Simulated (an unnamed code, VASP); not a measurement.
How long does r²SCAN take for Ba2Mg3Al?

The system is a periodic cell of composition Ba2Mg3Al. A relaxation of cell and atoms at the r²SCAN level (24 atoms, 6×6×2 k mesh) took 1.7 min in the unnamed code, on 6 threads of an AMD EPYC 9R45 (Zen 5).

Starting cell: 24 atoms, space group P6_3/mmc, edges of 6.289, 6.289 and 20.605 Å, angles of 90°, 90° and 120°, 29.41 Å³ per atom. Relaxations of cell and atoms, run with the unnamed code. Settings: a 6×6×2 k mesh; no spin polarisation. Each run used 6 threads of an AMD EPYC 9R45 (Zen 5).

Method  Basis                         Relaxed volume (Å³/atom)  Gap (eV)  Wall time
PBE     PAW (an earlier set), 420 eV  31.38                     none      40 s
PBEsol  PAW (an earlier set), 420 eV  30.04                     none      39 s
r²SCAN  PAW (an earlier set), 500 eV  31.50                     none      1.7 min

No ratio to PBE is drawn for r²SCAN, since the runs differ in settings.

Cell: 24 atoms, space group P6_3/mmc, edges of 6.289, 6.289 and 20.605 Å, angles of 90°, 90° and 120°, 29.41 Å³ per atom. Single points with forces and stress, computed with VASP 6.6.1. Settings: plane waves to 520 eV with PAW (Al, Ba_sv, Mg); a 6×6×2 k mesh; no spin polarisation.

Method  Gap (eV)  Pressure (GPa)  Largest force (eV/Å)  Hardware                                              Notes
PBE     none      2.1             0.017                 1 MPI rank, AMD EPYC (Zen 5)                          also fields on a grid
r²SCAN  none      2.2             0.097                 1 × NVIDIA H100 + 4 MPI ranks, AMD EPYC 7R13 (Zen 3)  also field gradients

The r²SCAN (unnamed code) run was launched with:
    dft run input.yaml --threads 6 --pin off --max-ram 14336MiB --backend cpu --events-out ev --progress --plain --runs-dir out

Times are wall-clock times, each measured once on a shared host, where other jobs can slow it. The unnamed code was a development build of December 2026, and later builds may differ in speed. The results hold for the settings shown, and need not be converged.
